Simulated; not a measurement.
CH3NaOSi: results and run times by method

CH3NaOSi has 7 atoms, and is taken here as neutral and with spin multiplicity 1. A run at the CCSD(T)/def2-TZVPP level (178 basis functions) finished in 64 s, on 2 threads of an Arm Neoverse V1.

Neighbour distances include: Na–Si 2.73 Å, Si–C 1.90 Å, Na–O 2.20 Å, Na–C 2.68 Å. Single points, computed with an electronic-structure code. Settings: def2-TZVPP (178 functions). Each run used 2 threads of an Arm Neoverse V1.

Method     Energy (hartree)  Correlation energy (hartree)  HOMO–LUMO gap (eV)  Wall time  Notes
PBE-D4     −566.56751        –                             –                   2.5 s
r²SCAN-D4  −566.84174        –                             –                   5.5 s
B3LYP-D4   −567.00157        –                             –                   3.3 s
PBE0-D4    −566.60540        –                             3.73                3.1 s
ωB97M-V    −566.87678        –                             –                   12 s
CCSD(T)    −566.04010        −0.74830                      –                   64 s       8 frozen orbitals

At the same numerical settings on the same kind of machine, r²SCAN-D4 took about 2.2 times as long as PBE-D4, ωB97M-V about 4.7 times and CCSD(T) about 26 times.

The CCSD(T) run was launched with:
    dft run in.yaml --threads 2 --pin off --events-out ev --progress --plain --max-ram 4352MiB

Each time is the wall time of a single run on a shared host, where other jobs can slow it. The program was a development build of December 2026, and later builds may differ in speed. Unless noted, its times include a search for a lower state from other starts. The results hold for the settings shown, and need not be converged.
